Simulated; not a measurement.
# The cost of calculations on C4H2ClFSe

C4H2ClFSe (SMILES Fc1c[se]cc1Cl) has 9 atoms, and is taken here as neutral and with spin multiplicity 1. A run at the CCSD(T)/def2-SVP level (130 basis functions) needed 90 s, on 2 threads of an Intel Xeon at 2.5 GHz (Skylake/Cascade Lake). Every run below took under five minutes.

Neighbour distances include: C–Se 1.87 Å, C–Cl 1.73 Å, C–F 1.33 Å, C–C 1.36 to 1.44 Å. Single points, computed with an electronic-structure code. Hardware for each run: 2 threads of an Intel Xeon at 2.5 GHz (Skylake/Cascade Lake).
- MP2 (def2-TZVPP, 273 functions; 19 frozen orbitals): 49 s; energy −3112.81680 hartree, correlation energy −1.33416 hartree
- CCSD(T) (def2-SVP, 130 functions; 19 frozen orbitals): 90 s; energy −3111.86244 hartree, correlation energy −1.13559 hartree

No cost ratio is given, since the runs differ in settings.

Another geometry was used too. Neighbour distances include: C–Se 1.85 Å, C–Cl 1.72 Å, C–F 1.34 Å, C–C 1.36 to 1.42 Å. Single point, run with an electronic-structure code. Settings: def2-SVP (130 functions); no search from other starts. r²SCAN-D4 took 7.2 s on 2 threads of an Intel Xeon at 2.5 GHz (Skylake/Cascade Lake). Result: energy −3114.40328 hartree, HOMO–LUMO gap 4.49 eV.

The CCSD(T)/def2-SVP run was launched with `dft run input.yaml --threads 2 --pin off --max-ram 5220MiB --events-out events.jsonl --progress --plain --runs-dir runs`.

Times are wall-clock times, each measured once on a shared host, where other jobs can slow it. The program was a development build of December 2026, and later builds may differ in speed. Unless noted, its times include a search for a lower state from other starts. Results belong to these settings; their convergence is not shown here.
